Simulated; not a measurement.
# Timings for C3H2N: PBE, CCSD(T) and more

C3H2N (SMILES [C]#CN=C) has 6 atoms, and is taken here as neutral and with spin multiplicity 2. A run at the CCSD(T)/def2-TZVPP level (152 basis functions) needed 70 s, on 2 threads of an Arm Neoverse V2. Every run below took under five minutes.

Neighbour distances: C–N 1.24 to 1.26 Å, C–C 1.29 Å, C–H 1.09 Å. Single points, computed with an electronic-structure code. Settings: def2-TZVPP (152 functions); unrestricted. Each one ran with 2 threads of an Arm Neoverse V2.

| Method | Energy (hartree) | Correlation energy (hartree) | Wall time | Notes |
| --- | --- | --- | --- | --- |
| PBE-D4 | −169.93544 | – | 2.5 s |  |
| r²SCAN-D4 | −170.04160 | – | 6.5 s |  |
| B3LYP-D4 | −170.14972 | – | 2.8 s |  |
| PBE0-D4 | −169.93111 | – | 3.8 s |  |
| ωB97M-V | −170.07004 | – | 12 s |  |
| CCSD(T) | −169.76275 | −0.65999 | 70 s | 4 frozen orbitals |

No ratio to PBE-D4 is drawn for the higher levels, because of different settings or searches for a lower state. ⟨S²⟩ of the unrestricted determinant reaches 1.35, against 0.75 for a pure spin state. The T1 diagnostic reaches 0.053, so coupled cluster is less dependable here than usual.

The CCSD(T) run was launched with `dft run in.yaml --threads 2 --pin off --events-out ev --progress --plain --max-ram 4352MiB`.

Each time is the wall time of a single run on a host shared with other jobs, which makes it rough. The program was a development build of December 2026, and later builds may differ in speed. Unless noted, its times include a search for a lower state from other starts. The results hold for the settings shown, and need not be converged.
